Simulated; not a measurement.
How long does r²SCAN take for AlGeSiHF2?

AlGeSiHF2 (SMILES [F][AlH-]1[Si+]=[Ge]1[F]) has 6 atoms, and is taken here as neutral and with spin multiplicity 1. A run at the r²SCAN-D4/def2-SVP level (101 basis functions) needed 1.8 s, on 1 thread of an Intel Xeon 6975P-C (Granite Rapids). Every run below took under ten seconds.

Neighbour distances include: Ge–Si 2.49 Å, Al–Ge 2.68 Å, Ge–F 1.88 Å, Al–Si 2.43 Å. Single points, run with an electronic-structure code. Hardware for each run: 1 thread of an Intel Xeon 6975P-C (Granite Rapids).

Method     Basis                     Energy (hartree)  HOMO–LUMO gap (eV)  Wall time  Notes
r²SCAN-D4  def2-SVP (101 functions)  −2808.50861       0.99                1.8 s      no search from other starts
HF         STO-3G (47 functions)     −2772.90732       –                   0.38 s

No ratio is drawn from the two times, since the runs differ in settings.

The r²SCAN-D4/def2-SVP run was launched with:
    dft run input.yaml --threads 1 --pin off --max-ram 2610MiB --events-out events.jsonl --progress --plain --runs-dir runs

Times are wall-clock times, each measured once on a shared host, where other jobs can slow it. The times of the program are those of a development build of December 2026. Unless noted, its times include a search for a lower state from other starts. Results belong to these settings; their convergence is not shown here.
